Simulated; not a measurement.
The cost of calculations on Si2Se4

Si2Se4 has 6 atoms, and is taken here as neutral and with spin multiplicity 5, which need not be its ground state. A run at the MP2/def2-TZVP level (266 basis functions) finished in 37 s, on 4 threads of an Arm Neoverse V2, building on an earlier run.

Neighbour distances: Si–Se 2.22 to 2.37 Å. Single points, run with an electronic-structure code. Settings: unrestricted; no search from other starts. Each run used 4 threads of an Arm Neoverse V2.

Method     Basis                      Energy (hartree)  Correlation energy (hartree)  Wall time  Notes
LDA        def2-TZVP (266 functions)  −10169.34476      –                             5.5 s      started from an earlier run
PBE-D4     def2-TZVP (266 functions)  −10183.59557      –                             12 s       started from an earlier run
r²SCAN-D4  def2-TZVP (266 functions)  −10185.20903      –                             31 s       started from an earlier run
HF         STO-3G (90 functions)      −10065.52725      –                             3.2 s
PBE0-D4    def2-TZVP (266 functions)  −10183.93337      –                             31 s       started from an earlier run
MP2        def2-TZVP (266 functions)  −10178.54617      −1.20652                      37 s       46 frozen orbitals; started from an earlier run

No ratio to PBE-D4/def2-TZVP is drawn for r²SCAN-D4/def2-TZVP, PBE0-D4/def2-TZVP or MP2/def2-TZVP, because of a start from an earlier run.

The MP2/def2-TZVP run was launched with:
    dft run in.yaml --threads 4 --pin off --events-out ev --progress --plain --max-ram 4787MiB

Each time is the wall time of a single run on a shared host, where other jobs can slow it. The program was a development build of December 2026, and later builds may differ in speed. Results belong to these settings; their convergence is not shown here.
